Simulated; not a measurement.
# How long does r²SCAN take for BH2BrClF?

BH2BrClF has 6 atoms, and is taken here as neutral and with spin multiplicity 1. A geometry optimisation at the r²SCAN/def2-SVP level (88 basis functions) finished in 10 s, on 2 threads of an Intel Xeon 6975P-C (Granite Rapids).

Neighbour distances at the start: B–Br 2.01 Å, B–Cl 1.73 Å, F–H 0.93 Å, B–H 1.19 Å. No bond of normal length joins BHBrCl and HF, which come within 2.52 Å. Geometry optimisation, computed with an electronic-structure code. Settings: def2-SVP (88 functions). r²SCAN took 10 s on 2 threads of an Intel Xeon 6975P-C (Granite Rapids). Result: energy −3159.66431 hartree, dipole 1.21 D.

Neighbour distances at the start: B–Br 2.01 Å, B–Cl 1.74 Å, F–H 0.93 Å, B–H 1.20 Å. No bond of normal length joins BHBrCl and HF, which come within 2.52 Å. Geometry optimisation, computed with an electronic-structure code. Settings: def2-SVP (88 functions). PBE took 12 s on 2 threads of an Arm Neoverse V2. Result: energy −3159.04428 hartree, dipole 1.11 D.

The r²SCAN run was launched with `dft run input.yaml --threads 2 --pin off --max-ram 3072MiB --backend cpu --events-out ev --progress --plain --runs-dir out`.

Times are wall-clock times, each measured once on a shared host, where other jobs can slow it. The times of the program are those of a development build of December 2026. Unless noted, its times include a search for a lower state from other starts. The results hold for the settings shown, and need not be converged.
